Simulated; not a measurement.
# Timings for TiP2O7: PBE and r²SCAN

The system is a crystal of composition TiP2O7. A run at the r²SCAN level (20 atoms, 5×3×4 k mesh) needed 3.1 min, on 1 thread of an Arm Neoverse V1.

Cell: 20 atoms, space group P2_1, edges of 4.846, 7.996 and 6.988 Å, angles of 90°, 106° and 90°, 13.01 Å³ per atom. Single points with forces and stress, computed with an electronic-structure code. Settings: no spin polarisation. Hardware for each run: 1 thread of an Arm Neoverse V1.
- PBE (plane waves to 420 eV with PAW; 4×2×4 mesh): 45 s; gap 2.96 eV, pressure 6.4 GPa, largest force 0.749 eV/Å
- r²SCAN (plane waves to 500 eV with PAW; 5×3×4 mesh; also populations, fields on a grid and field gradients): 3.1 min; gap 3.35 eV, pressure 1.0 GPa, largest force 0.268 eV/Å

No cost ratio is given, since the runs differ in settings.

The r²SCAN run was launched with `dft run input.yaml --threads 1 --pin off --max-ram 2560MiB --backend cpu --events-out ev --progress --plain --runs-dir out`.

Times are wall-clock times, each measured once on a shared host, where other jobs can slow it. The program was a development build of December 2026, and later builds may differ in speed. Gaps are read on the k mesh, which can miss the band edges. The results hold for the settings shown, and need not be converged.
